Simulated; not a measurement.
# The cost of calculations on InGeH5OF

InGeH5OF (SMILES [OH2+][InH][GeH2][F]) has 9 atoms, and is taken here with a charge of +1 and with spin multiplicity 1. A run at the CCSD(T)/def2-SVP level (111 basis functions) took 20 s, on 2 threads of an AMD EPYC 7R43 (Zen 3). Every run below took under a minute.

Neighbour distances include: In–Ge 2.62 Å, In–O 2.25 Å, Ge–F 1.78 Å, In–H 1.70 Å. Single points, computed with an electronic-structure code. Settings: core potential. Each run used 2 threads of an AMD EPYC 7R43 (Zen 3).
- MP2 (def2-TZVPP, 230 functions; 15 frozen orbitals): 7.2 s; energy −2442.73583 hartree, correlation energy −1.03111 hartree
- CCSD(T) (def2-SVP, 111 functions; 15 frozen orbitals): 20 s; energy −2441.94224 hartree, correlation energy −0.73176 hartree

No cost ratio is given, since the runs differ in settings.

Another geometry was used too. Neighbour distances include: In–Ge 2.71 Å, In–O 2.46 Å, Ge–F 1.74 Å, In–H 1.78 Å. Single point, computed with an electronic-structure code. Settings: def2-SVP (111 functions); no search from other starts; core potential. r²SCAN-D4 took 3.0 s on 2 threads of an AMD EPYC 7R43 (Zen 3). Result: energy −2444.57643 hartree, HOMO–LUMO gap 4.52 eV.

The CCSD(T)/def2-SVP run was launched with `dft run input.yaml --threads 2 --pin off --max-ram 4350MiB --events-out events.jsonl --progress --plain --runs-dir runs`.

Each time is the wall time of a single run on a host shared with other jobs, which makes it rough. The program was a development build of December 2026, and later builds may differ in speed. Unless noted, its times include a search for a lower state from other starts. The results hold for the settings shown, and need not be converged.
